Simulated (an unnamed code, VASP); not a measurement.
What PBE and r²SCAN cost for Li3BSnSiO7

The system is a periodic cell of composition Li3BSnSiO7. A run at the r²SCAN level (26 atoms, 5×4×3 k mesh) finished in 80 s in the unnamed code, on 1 thread of an Intel Xeon Platinum 8488C (Sapphire Rapids).

Cell: 26 atoms, space group P2_1/m, edges of 5.139, 6.575 and 8.545 Å, angles of 90°, 95.4° and 90°, 11.05 Å³ per atom. Single points with forces, stress, populations and field gradients, run with the unnamed code. Settings: a 5×4×3 k mesh; no spin polarisation. Each run used 1 thread of an Intel Xeon Platinum 8488C (Sapphire Rapids).

Method  Basis        Gap (eV)  Pressure (GPa)  Largest force (eV/Å)  Wall time  Notes
PBE     PAW, 420 eV  3.53      −0.5            0.186                 44 s
r²SCAN  PAW, 500 eV  4.11      −5.3            0.580                 80 s       also fields on a grid

No ratio is drawn from the two times, since the runs differ in settings.

The cell is the same as above. Single point with forces, stress and field gradients, run with VASP 6.6.1. Settings: plane waves to 720 eV with PAW (B, Li_sv, O, Si, Sn_d); a 5×4×3 k mesh; no spin polarisation. r²SCAN result: gap 4.13 eV, pressure −5.2 GPa, largest force 0.486 eV/Å.

The r²SCAN (unnamed code) run was launched with:
    dft run input.yaml --threads 1 --pin off --max-ram 2560MiB --backend cpu --events-out ev --progress --plain --runs-dir out

Times are wall-clock times, each measured once on a host shared with other jobs, which makes it rough. The times of the unnamed code are those of a development build of December 2026. Gaps are read on the k mesh, which can miss the band edges. Results belong to these settings; their convergence is not shown here.
